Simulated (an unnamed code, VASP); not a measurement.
# What PBE and HSE06 cost for SrMg

The system is a crystal of composition SrMg. A run at the HSE06 level (4 atoms, 4×4×2 k mesh) took 21 s in the unnamed code, on 2 threads of an Arm Neoverse V2.

Cell: 4 atoms, space group P-3m1, edges of 4.070, 4.070 and 11.110 Å, angles of 90°, 90° and 120°, 39.85 Å³ per atom. Single points with forces and stress, computed with the unnamed code. Settings: no spin polarisation.

| Method | Basis | k mesh | Gap (eV) | Pressure (GPa) | Largest force (eV/Å) | Wall time | Hardware | Notes |
| --- | --- | --- | --- | --- | --- | --- | --- | --- |
| PBE | PAW, 420 eV | 8×8×3 | none | 0.1 | 0.057 | 8.9 s | 2 threads, Intel Xeon at 2.5 GHz (Skylake/Cascade Lake) |  |
| r²SCAN | PAW, 500 eV | 4×4×2 | none | 0.5 | 0.057 | 6.1 s | 2 threads, Arm Neoverse V2 | also DOS and fields on a grid |
| HSE06 | PAW, 420 eV | 4×4×2 | none | 0.7 | 0.085 | 21 s | 2 threads, Arm Neoverse V2 | also DOS and fields on a grid |
| PBE0 | PAW, 420 eV | 4×4×2 | none | 0.6 | 0.150 | 30 s | 2 threads, Arm Neoverse V2 | also DOS and fields on a grid |

No ratio to PBE is drawn for r²SCAN, HSE06 or PBE0, since the runs differ in hardware and settings.

The starting cell is the same as above. Relaxations of cell and atoms, computed with VASP 6.6.1. Settings: plane waves to 600 eV with PAW (Mg, Sr_sv); a 6×6×2 k mesh; no spin polarisation.

| Method | Relaxed volume (Å³/atom) | Gap (eV) |
| --- | --- | --- |
| LDA | 35.45 | none |
| r²SCAN | 40.84 | none |

The cell relaxes to 40.84 Å³ per atom with r²SCAN, against 35.45 with LDA.

The HSE06 run was launched with `dft run input.yaml --threads 2 --pin off --max-ram 5632MiB --backend cpu --events-out ev --progress --plain --runs-dir out`.

Each time is the wall time of a single run on a host shared with other jobs, which makes it rough. The times of the unnamed code are those of a development build of December 2026. Results belong to these settings; their convergence is not shown here.
